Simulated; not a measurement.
LiSi2 at 3 levels of theory: results, times and hardware

LiSi2 has 3 atoms, and is taken here with a charge of +1 and with spin multiplicity 3, which need not be its ground state. A run at the PBE0-D4/def2-TZVP level (88 basis functions) finished in 0.80 s, on 4 threads of an Arm Neoverse V2. Every run below took under ten seconds.

Neighbour distances: Si–Si 2.12 Å, Li–Si 2.55 Å. Single points, computed with an electronic-structure code. Settings: def2-TZVP (88 functions); unrestricted; no search from other starts. Hardware for each run: 4 threads of an Arm Neoverse V2.

Method     Energy (hartree)  Wall time  Notes
PBE-D4     −585.87411        0.70 s     started from an earlier run
r²SCAN-D4  −586.12368        1.7 s      started from an earlier run
PBE0-D4    −585.92303        0.80 s

No ratio to PBE-D4 is drawn for r²SCAN-D4 or PBE0-D4, because of different settings or a start from an earlier run.

The PBE0-D4 run was launched with:
    dft run in.yaml --threads 4 --pin off --events-out ev --progress --plain --max-ram 3916MiB

Times are wall-clock times, each measured once on a shared host, where other jobs can slow it. The times of the program are those of a development build of December 2026. Results belong to these settings; their convergence is not shown here.
